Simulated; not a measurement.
# What PBE and CCSD(T) cost for C2H5F3Ti

C2H5F3Ti has 11 atoms, and is taken here as neutral and with spin multiplicity 1. A run at the CCSD(T)/def2-SVP level (126 basis functions) took 20 s, on 4 threads of an Arm Neoverse V2, building on an earlier run. Every run below took under a minute.

Neighbour distances: Ti–F 1.74 Å, Ti–C 2.03 to 2.93 Å, C–C 1.52 Å, C–H 1.10 to 1.11 Å. Single points, computed with an electronic-structure code. Each run used 4 threads of an Arm Neoverse V2.

| Method | Basis | Energy (hartree) | Correlation energy (hartree) | HOMO–LUMO gap (eV) | Dipole (D) | Wall time | Notes |
| --- | --- | --- | --- | --- | --- | --- | --- |
| PBE-D4 | def2-TZVP (230 functions) | −1228.01804 | – | 3.34 | – | 2.4 s | no search from other starts; started from an earlier run |
| revPBE-D4 | def2-TZVP (230 functions) | −1228.41889 | – | 3.39 | – | 2.4 s | no search from other starts; started from an earlier run |
| r²SCAN-D4 | def2-TZVP (230 functions) | −1228.42458 | – | 3.76 | – | 4.5 s | no search from other starts; started from an earlier run |
| HF | def2-TZVP (230 functions) | −1225.73497 | – | 13.32 | – | 2.1 s | no search from other starts; started from an earlier run |
| B3LYP-D4 | 6-31G (82 functions) | −1228.34606 | – | 5.32 | – | 1.4 s | no search from other starts |
| HSE06-D4 | def2-TZVP (230 functions) | −1227.99986 | – | 5.12 | – | 3.4 s | no search from other starts; started from an earlier run |
| PBE0-D4 | def2-TZVP (230 functions) | −1228.02541 | – | 5.90 | 1.92 | 4.9 s | no search from other starts; started from an earlier run; also forces |
| PBE0-DH | def2-mTZVPP (168 functions) | −1227.93259 | – | – | – | 4.0 s | 10 frozen orbitals |
| MP2 | def2-TZVP (230 functions) | −1227.21788 | −1.48290 | – | – | 3.2 s | 10 frozen orbitals; no search from other starts; started from an earlier run |
| RPA@PBE | def2-TZVP (230 functions) | −1227.89250 | −2.28854 | – | – | 5.5 s | 10 frozen orbitals; no search from other starts; started from an earlier run |
| CCSD(T) | def2-SVP (126 functions) | −1226.37659 | −1.22941 | – | – | 20 s | 10 frozen orbitals; no search from other starts; started from an earlier run |

No ratio to PBE-D4/def2-TZVP is drawn for the higher levels, because of different settings or a start from an earlier run.

The CCSD(T)/def2-SVP run was launched with `dft run in.yaml --threads 4 --pin off --events-out ev --progress --plain --max-ram 4787MiB`.

Each time is the wall time of a single run on a shared host, where other jobs can slow it. The program was a development build of December 2026, and later builds may differ in speed. Unless noted, its times include a search for a lower state from other starts. The results hold for the settings shown, and need not be converged.
